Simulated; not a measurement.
# GaH2S: results and run times by method

GaH2S has 4 atoms, and is taken here as neutral and with spin multiplicity 2. A run at the CCSD(T)/def2-TZVPP level (118 basis functions) finished in 11 s, on 2 threads of an Arm Neoverse V2. Every run below took under a minute.

Neighbour distances: Ga–S 2.22 Å, Ga–H 1.59 Å, S–H 1.34 Å. Single points, run with an electronic-structure code. Settings: def2-TZVPP (118 functions); unrestricted. Each one ran with 2 threads of an Arm Neoverse V2.

| Method | Energy (hartree) | Correlation energy (hartree) | Wall time | Notes |
| --- | --- | --- | --- | --- |
| PBE-D4 | −2323.78990 | – | 1.8 s |  |
| r²SCAN-D4 | −2324.21590 | – | 5.5 s |  |
| B3LYP-D4 | −2324.32840 | – | 2.1 s |  |
| PBE0-D4 | −2323.86137 | – | 2.3 s |  |
| ωB97M-V | −2324.11884 | – | 9.0 s |  |
| CCSD(T) | −2322.38582 | −0.42275 | 11 s | 14 frozen orbitals |

No ratio to PBE-D4 is drawn for the higher levels, because of different settings or searches for a lower state.

The CCSD(T) run was launched with `dft run in.yaml --threads 2 --pin off --events-out ev --progress --plain --max-ram 4352MiB`.

Times are wall-clock times, each measured once on a host shared with other jobs, which makes it rough. The program was a development build of December 2026, and later builds may differ in speed. Unless noted, its times include a search for a lower state from other starts. The results hold for the settings shown, and need not be converged.
